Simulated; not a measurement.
How long does CCSD(T) take for CH8N2Si3?

CH8N2Si3 (SMILES N#C[Si](N)([SiH3])[SiH3]) has 14 atoms, and is taken here as neutral and with spin multiplicity 1. A run at the CCSD(T)/def2-SVP level (136 basis functions) needed 19 s, on 2 threads of an Intel Xeon Platinum 8375C (Ice Lake).

Neighbour distances include: Si–Si 2.35 Å, Si–N 1.73 Å, Si–C 1.88 Å, C–N 1.17 Å. Single points, run with an electronic-structure code. Hardware for each run: 2 threads of an Intel Xeon Platinum 8375C (Ice Lake).

Method   Basis                       Energy (hartree)  Correlation energy (hartree)  Wall time  Notes
MP2      def2-TZVPP (331 functions)  −1019.26565       −0.92227                      15 s       18 frozen orbitals
CCSD(T)  def2-SVP (136 functions)    −1018.69786       −0.84340                      19 s       18 frozen orbitals

No ratio is drawn from the two times, since the runs differ in settings.

Another geometry was used too. Neighbour distances include: Si–Si 2.33 to 2.34 Å, Si–N 1.74 Å, Si–C 1.88 Å, C–N 1.15 Å. Single point, run with an electronic-structure code. Settings: def2-SVP (136 functions); no search from other starts. r²SCAN-D4 took 2.4 s on 2 threads of an Intel Xeon Platinum 8375C (Ice Lake). Result: energy −1020.34802 hartree, HOMO–LUMO gap 4.59 eV.

The CCSD(T)/def2-SVP run was launched with:
    dft run input.yaml --threads 2 --pin off --max-ram 5220MiB --events-out events.jsonl --progress --plain --runs-dir runs

Each time is the wall time of a single run on a shared host, where other jobs can slow it. The program was a development build of December 2026, and later builds may differ in speed. Unless noted, its times include a search for a lower state from other starts. The results hold for the settings shown, and need not be converged.
